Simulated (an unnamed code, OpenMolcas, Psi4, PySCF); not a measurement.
# C2H5InO at 20 levels of theory: results, times and hardware

C2H5InO (SMILES C[C](=O)[InH2]) has 9 atoms, and is taken here as neutral and with spin multiplicity 1. A run at the CCSD(T)/def2-TZVPP level (213 basis functions) finished in 5.3 min in the unnamed code, on 2 threads of an Arm Neoverse N1.

Neighbour distances include: In–C 2.21 Å, C–O 1.21 Å, C–C 1.50 Å, In–H 1.72 to 1.73 Å. Single points, run with the unnamed code. Settings: core potential. Each one ran with 2 threads of an Arm Neoverse N1.

| Method | Basis | Energy (hartree) | Correlation energy (hartree) | HOMO–LUMO gap (eV) | Dipole (D) | Wall time | Notes |
| --- | --- | --- | --- | --- | --- | --- | --- |
| BLYP-D4 | def2-TZVPP (213 functions) | −344.51559 | – | 2.57 | – | 5.5 s |  |
| revPBE-D4 | def2-TZVPP (213 functions) | −344.61971 | – | 2.68 | – | 4.7 s |  |
| B97M-V | def2-TZVPP (213 functions) | −344.57862 | – | 2.87 | – | 23 s |  |
| r²SCAN-D4 | def2-TZVPP (213 functions) | −344.57976 | – | 3.06 | 2.51 | 10 s | also forces |
| HSE06-D4 | def2-TZVPP (213 functions) | −344.40826 | – | 3.74 | – | 8.0 s |  |
| PBE0-D4 | def2-TZVPP (213 functions) | −344.41814 | – | 4.49 | – | 7.0 s |  |
| r²SCANh-D4 | def2-TZVPP (213 functions) | −344.55605 | – | 3.75 | – | 11 s |  |
| PBE-QIDH | def2-TZVPP (213 functions) | −344.18186 | – | – | – | 15 s | 7 frozen orbitals |
| MP2 | def2-QZVPP (403 functions) | −343.82150 | −1.08046 | – | – | 45 s | 7 frozen orbitals |
| RPA@PBE | def2-TZVPP (213 functions) | −344.00818 | −1.33743 | – | – | 14 s | 7 frozen orbitals |
| CCSD(T) | def2-TZVPP (213 functions) | −343.64112 | −0.90862 | – | – | 5.3 min | 7 frozen orbitals |

At the same numerical settings on the same kind of machine, PBE-QIDH/def2-TZVPP took about 2.7 times as long as BLYP-D4/def2-TZVPP, RPA@PBE/def2-TZVPP about 2.5 times and CCSD(T)/def2-TZVPP about 58 times. No ratio to BLYP-D4/def2-TZVPP is drawn for r²SCAN-D4/def2-TZVPP or MP2/def2-QZVPP, since the runs differ in settings.

Neighbour distances include: In–C 2.21 Å, C–O 1.21 Å, C–C 1.50 Å, In–H 1.72 to 1.73 Å. Single points, computed with PySCF 2.14.0. Settings: core potential. Each run used 1 thread of an Arm Neoverse V1.

| Method | Basis | Energy (hartree) | Correlation energy (hartree) | HOMO–LUMO gap (eV) | Dipole (D) | Notes |
| --- | --- | --- | --- | --- | --- | --- |
| PBE | def2-SVP (93 functions) | −344.22059 | – | 2.59 | 2.26 |  |
| r²SCAN | def2-SVP (93 functions) | −344.38702 | – | 3.05 | 2.41 |  |
| HF | def2-SVP (93 functions) | −342.54373 | – | 10.02 | 3.07 | also forces |
| B3LYP | def2-SVP (93 functions) | −344.47609 | – | 4.01 | 2.42 |  |
| B2PLYP | def2-SVP (93 functions) | −343.96902 | – | – | – | 7 frozen orbitals |
| MP2 | def2-SVPD (135 functions) | −343.12828 | −0.57320 | – | – | 7 frozen orbitals; also forces |
| CCSD(T) | def2-SVP (93 functions) | −343.14758 | −0.60385 | – | – | 7 frozen orbitals |

The geometry is the same as just above. Single points, run with Psi4 1.11. Settings: def2-SVP (93 functions); core potential.

| Method | Energy (hartree) | Correlation energy (hartree) | HOMO–LUMO gap (eV) | Dipole (D) | Hardware | Notes |
| --- | --- | --- | --- | --- | --- | --- |
| BP86 | −344.52532 | – | 2.62 | 2.29 | 1 thread, Intel Xeon Platinum 8259CL (Cascade Lake) | density fitting |
| ωB97X-V | −344.33545 | – | 8.50 | 2.54 | 1 thread, Intel Xeon 6975P-C (Granite Rapids) |  |
| DSD-PBEP86 | −343.62635 | – | – | – | 1 thread, Intel Xeon 6975P-C (Granite Rapids) | 7 frozen orbitals; density fitting for correlation |
| CCSD(T) | −343.14758 | −0.60385 | – | – | 1 thread, Intel Xeon Platinum 8488C (Sapphire Rapids) | 7 frozen orbitals |

No ratio to BP86 is drawn for ωB97X-V, DSD-PBEP86 or CCSD(T), since the runs differ in hardware and settings.

The geometry is the same as just above. Single points, computed with OpenMolcas 26.06. Settings: def2-SVP (93 functions); core potential. Each one ran with 1 thread of an Intel Xeon 6975P-C (Granite Rapids).

| Method | Energy (hartree) | Correlation energy (hartree) | HOMO–LUMO gap (eV) | Dipole (D) | Notes |
| --- | --- | --- | --- | --- | --- |
| PBE | −344.22059 | – | 2.59 | 2.26 | also forces |
| r²SCAN | −344.38693 | – | 3.05 | 2.41 | also forces |
| HF | −342.54373 | – | 10.02 | 3.07 | also forces |
| PBE0 | −344.22768 | – | 4.48 | 2.48 | also forces |
| B2PLYP | −343.96902 | – | – | – | 7 frozen orbitals |
| MP2 | −343.08821 | −0.54448 | – | – | 7 frozen orbitals |

The CCSD(T)/def2-TZVPP run was launched with `dft run in.yaml --threads 2 --pin off --events-out ev --progress --plain --max-ram 4352MiB`.

Each time is the wall time of a single run on a host shared with other jobs, which makes it rough. The unnamed code was a development build of December 2026, and later builds may differ in speed. Unless noted, its times include a search for a lower state from other starts. Results belong to these settings; their convergence is not shown here.
